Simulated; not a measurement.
How long does r²SCAN0 take for C3H9InO2?

C3H9InO2 has 15 atoms, and is taken here with a charge of −1 and with spin multiplicity 2. A run at the r²SCAN0/def2-SVP level (141 basis functions) needed 12 s, on 4 threads of an Arm Neoverse V1. Every run below took under a minute.

Neighbour distances include: In–O 1.96 to 2.15 Å, In–C 2.16 Å, C–C 1.39 to 1.80 Å, O–H 0.74 Å. No bond of normal length joins C3H8InO2 and H, which come within 1.25 Å. The geometry need not be a minimum. Single point, computed with an electronic-structure code. Settings: def2-SVP (141 functions); unrestricted; density fitting; core potential. r²SCAN0 took 12 s on 4 threads of an Arm Neoverse V1. Result: energy −459.43935 hartree.

Another geometry was used too. Neighbour distances include: In–O 1.98 to 1.99 Å, In–C 2.15 Å, C–C 1.57 to 1.59 Å, O–H 0.97 Å. The geometry need not be a minimum. Single point, run with an electronic-structure code. Settings: def2-SVPD (210 functions); unrestricted; core potential. BLYP took 11 s on 4 threads of an Arm Neoverse V1. Result: energy −459.99772 hartree.

The r²SCAN0/def2-SVP run was launched with:
    dft run in.yaml --threads 4 --pin off --events-out ev --progress --plain --max-ram 11315MiB

Each time is the wall time of a single run on a host shared with other jobs, which makes it rough. The program was a development build of December 2026, and later builds may differ in speed. Unless noted, its times include a search for a lower state from other starts. The results hold for the settings shown, and need not be converged.
